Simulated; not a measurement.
# What HF and r²SCAN cost for GaSiH2O

GaSiH2O has 5 atoms, and is taken here with a charge of +1 and with spin multiplicity 1. A run at the r²SCAN-D4/def2-SVP level (74 basis functions) took 0.99 s, on 2 threads of an Intel Xeon 6975P-C (Granite Rapids). Every run below took under ten seconds.

Neighbour distances: Ga–O 1.64 Å, Si–H 1.53 Å. No bond of normal length joins GaO and SiH2, which come within 2.43 Å. Single points, run with an electronic-structure code. Each run used 2 threads of an Intel Xeon 6975P-C (Granite Rapids).
- r²SCAN-D4 (def2-SVP, 74 functions; no search from other starts): 0.99 s; energy −2289.85842 hartree, HOMO–LUMO gap 1.30 eV
- HF (STO-3G, 34 functions): 0.16 s; energy −2261.12902 hartree

No cost ratio is given, since the runs differ in settings.

The r²SCAN-D4/def2-SVP run was launched with `dft run input.yaml --threads 2 --pin off --max-ram 4350MiB --events-out events.jsonl --progress --plain --runs-dir runs`.

Each time is the wall time of a single run on a shared host, where other jobs can slow it. The program was a development build of December 2026, and later builds may differ in speed. Unless noted, its times include a search for a lower state from other starts. Results belong to these settings; their convergence is not shown here.
